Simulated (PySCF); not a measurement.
# C12H12Eu at 4 levels of theory: results, times and hardware

C12H12Eu has 25 atoms, and is taken here with a charge of +3 and with spin multiplicity 1. A run at the TPSSh level (261 basis functions) took 41 s in PySCF, on 8 threads of an Arm Neoverse V1, building on an earlier run. Every run below took under a minute.

Neighbour distances: Eu–C 2.81 to 2.84 Å, C–C 1.42 Å, C–H 1.10 to 1.11 Å. Single points with forces, run with PySCF 2.14.0. Settings: Eu lcecp-1-SVP with ECP52, C def2-SVP, H def2-SVP (261 functions); density fitting; 6 f electrons in the core, outside the multiplicity; started from an earlier run. Each run used 8 threads of an Arm Neoverse V1.
- BLYP: 20 s; energy −498.18292 hartree, HOMO–LUMO gap 3.18 eV
- M06-L: 37 s; energy −498.37983 hartree, HOMO–LUMO gap 3.70 eV
- r²SCAN: 37 s; energy −498.17448 hartree, HOMO–LUMO gap 3.66 eV
- TPSSh: 41 s; energy −498.49879 hartree, HOMO–LUMO gap 4.19 eV

No ratio to BLYP is drawn for M06-L, r²SCAN or TPSSh, because of a start from an earlier run.

The TPSSh run was launched with `OMP_NUM_THREADS=8 python run.py`.

Times are wall-clock times, each measured once on a shared host, where other jobs can slow it. The results hold for the settings shown, and need not be converged.
